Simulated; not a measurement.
# CH6BGaO: results and run times by method

CH6BGaO (SMILES [BH2][Ga]([CH3])[OH]) has 10 atoms, and is taken here as neutral and with spin multiplicity 3, which need not be its ground state. A run at the revPBE0-D3(BJ)-ATM/cc-pVTZ-DK level (217 basis functions) took 4.5 s, on 4 threads of an Arm Neoverse V2. Every run below took under a minute.

Neighbour distances include: Ga–O 1.80 Å, Ga–C 1.97 Å, Ga–B 2.08 Å, O–H 0.96 Å. Single point, run with an electronic-structure code. Settings: cc-pVTZ-DK (217 functions); unrestricted. revPBE0-D3(BJ)-ATM took 4.5 s on 4 threads of an Arm Neoverse V2. Result: energy −2085.49772 hartree.

Another geometry was used too. Neighbour distances: Ga–O 2.26 Å, Ga–C 2.47 Å, O–H 1.20 Å. No bond of normal length joins its 7 pieces, which come within 1.36 Å. The geometry need not be a minimum. Single point with forces, run with an electronic-structure code. Settings: 6-31G* (86 functions); unrestricted. ωB97M-V took 25 s on 4 threads of an Arm Neoverse V2. Result: energy −2065.78925 hartree, dipole 4.11 D.

The revPBE0-D3(BJ)-ATM/cc-pVTZ-DK run was launched with `dft run in.yaml --threads 4 --pin off --events-out ev --progress --plain --max-ram 10444MiB`.

Times are wall-clock times, each measured once on a host shared with other jobs, which makes it rough. The program was a development build of December 2026, and later builds may differ in speed. Unless noted, its times include a search for a lower state from other starts. The results hold for the settings shown, and need not be converged.
